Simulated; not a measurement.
# Ir4CoO8 at 3 levels of theory: results, times and hardware

The system is a supercell of composition Ir4CoO8. A run at the r²SCAN level (13 atoms, 4×4×4 k mesh) took 61 s, on 4 threads of an Arm Neoverse V1.

Cell: 13 atoms, edges of 5.534, 5.534 and 6.404 Å, angles of 54.6°, 54.6° and 70.7°, 10.03 Å³ per atom. Single points with forces, run with an electronic-structure code. Settings: spin-polarised. Each run used 4 threads of an Arm Neoverse V1.
- LDA (plane waves to 420 eV with PAW (an earlier set); 4×4×4 mesh): 27 s; no gap, largest force 0.444 eV/Å, net moment 1.89 μB
- PBE (plane waves to 420 eV with PAW (an earlier set); 7×7×7 mesh): 1.8 min; no gap, largest force 0.010 eV/Å, net moment 1.87 μB
- r²SCAN (plane waves to 500 eV with PAW (an earlier set); 4×4×4 mesh): 61 s; no gap, net moment 1.96 μB

No ratio to PBE is drawn for r²SCAN, since the runs differ in settings.

The r²SCAN run was launched with `dft run input.yaml --threads 4 --pin off --max-ram 9420MiB --backend cpu --events-out ev --progress --plain --runs-dir out`.

Times are wall-clock times, each measured once on a shared host, where other jobs can slow it. The times of the program are those of a development build of December 2026. With spin, its times can include a search for a lower state. Some runs may not have reached the lowest state. The results hold for the settings shown, and need not be converged.
